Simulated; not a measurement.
# Ta3Ru at 2 levels of theory: results, times and hardware

The system is a crystal of composition Ta3Ru. A relaxation of cell and atoms at the r²SCAN level (4 atoms, 12×12×12 k mesh) finished in 47 s, on 1 thread of an Intel Xeon Platinum 8488C (Sapphire Rapids). Every run below took under a minute.

Starting cell: 4 atoms, space group Fm-3m, edges of 4.551 Å, angles of 60°, 16.67 Å³ per atom. Relaxations of cell and atoms, computed with an electronic-structure code. Settings: a 12×12×12 k mesh; no spin polarisation.
- PBE (plane waves to 420 eV with PAW; also fields on a grid): 24 s on 1 thread of an Intel Xeon 6975P-C (Granite Rapids); relaxed volume 16.88 Å³/atom, no gap
- r²SCAN (plane waves to 500 eV with PAW): 47 s on 1 thread of an Intel Xeon Platinum 8488C (Sapphire Rapids); relaxed volume 16.61 Å³/atom, no gap

No ratio is drawn from the two times, since the runs differ in hardware and settings.

The r²SCAN run was launched with `dft run input.yaml --threads 1 --pin off --max-ram 3072MiB --backend cpu --events-out ev --progress --plain --runs-dir out`.

Each time is the wall time of a single run on a shared host, where other jobs can slow it. The times of the program are those of a development build of December 2026. The results hold for the settings shown, and need not be converged.
